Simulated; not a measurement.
# Timings for Sn2GeH6: HF and r²SCAN

Sn2GeH6 has 9 atoms, and is taken here as neutral and with spin multiplicity 1. A run at the r²SCAN-D4/def2-SVP level (114 basis functions) took 1.3 s, on 2 threads of an Intel Xeon 6975P-C (Granite Rapids).

Neighbour distances: Sn–Ge 2.68 Å, Sn–H 1.88 Å, Ge–H 1.62 to 1.67 Å. No bond of normal length joins its 5 pieces, which come within 2.13 Å. Single points, run with an electronic-structure code. Each one ran with 2 threads of an Intel Xeon 6975P-C (Granite Rapids).
- r²SCAN-D4 (def2-SVP, 114 functions; no search from other starts; core potential): 1.3 s; energy −2508.93123 hartree, HOMO–LUMO gap 1.78 eV
- HF (STO-3G, 78 functions): 1.1 s; energy −13981.44596 hartree

No cost ratio is given, since the runs differ in settings.

The r²SCAN-D4/def2-SVP run was launched with `dft run input.yaml --threads 2 --pin off --max-ram 4350MiB --events-out events.jsonl --progress --plain --runs-dir runs`.

Each time is the wall time of a single run on a shared host, where other jobs can slow it. The program was a development build of December 2026, and later builds may differ in speed. Unless noted, its times include a search for a lower state from other starts. Results belong to these settings; their convergence is not shown here.
